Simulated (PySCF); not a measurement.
# Timings for C3H8GaN: LDA and PBE0

C3H8GaN (SMILES CC#[C][GaH2-][NH3+]) has 13 atoms, and is taken here as neutral and with spin multiplicity 1. An NMR calculation at the PBE0/pcSseg-1 level (149 basis functions) took 14 s in PySCF, on 1 thread of an Arm Neoverse V1. Every run below took under a minute.

Neighbour distances include: Ga–N 2.15 Å, Ga–C 1.94 Å, C–C 1.21 to 1.45 Å, Ga–H 1.54 Å. NMR calculations, computed with PySCF 2.14.0 (with in-house routines). Settings: density fitting.

| Method | Basis | Mean C shielding (ppm) | Mean H shielding (ppm) | HOMO–LUMO gap (eV) | Wall time | Hardware | Notes |
| --- | --- | --- | --- | --- | --- | --- | --- |
| LDA | def2-SVP (128 functions) | 126.3 | 28.79 | 4.62 | 11 s | 1 thread, Intel Xeon Platinum 8488C (Sapphire Rapids) |  |
| PBE0 | pcSseg-1 (149 functions) | 115.4 | 29.17 | 6.66 | 14 s | 1 thread, Arm Neoverse V1 | also field gradients |

No cost ratio is given, since the runs differ in hardware and settings.

Each time is the wall time of a single run on a host shared with other jobs, which makes it rough. Results belong to these settings; their convergence is not shown here.
